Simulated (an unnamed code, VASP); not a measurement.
# YbCu4In: results and run times by method

The system is a periodic cell of composition YbCu4In. A run at the r²SCAN level (24 atoms, 3×3×3 k mesh) finished in 4.8 h in VASP, with 1 MPI rank on an Intel Xeon.

Cell: 24 atoms, space group F-43m, edges of 7.251 Å, angles of 90°, 15.88 Å³ per atom. Single point with forces and stress, run with the unnamed code. Settings: plane waves to 420 eV with PAW; a 4×4×4 k mesh; no spin polarisation; PBE. Result: no gap, pressure 0.0 GPa.

Another cell: 24 atoms, space group F-43m, edges of 7.154 Å, angles of 90°, 15.26 Å³ per atom. Single point with forces and stress, computed with VASP 6.6.1. Settings: plane waves to 800 eV with PAW (Cu, In_d, Yb); a 3×3×3 k mesh; no spin polarisation. r²SCAN took 4.8 h with 1 MPI rank on an Intel Xeon. Result: no gap, pressure 0.5 GPa.

The time of r²SCAN includes a first step with PBE, which took 3.3 h.

Each step of the r²SCAN run was launched with `mpirun -np 1 vasp_std > vasp.out`.

Each time is the wall time of a single run on a host shared with other jobs, which makes it rough. The unnamed code was a development build of December 2026. Results belong to these settings; their convergence is not shown here.
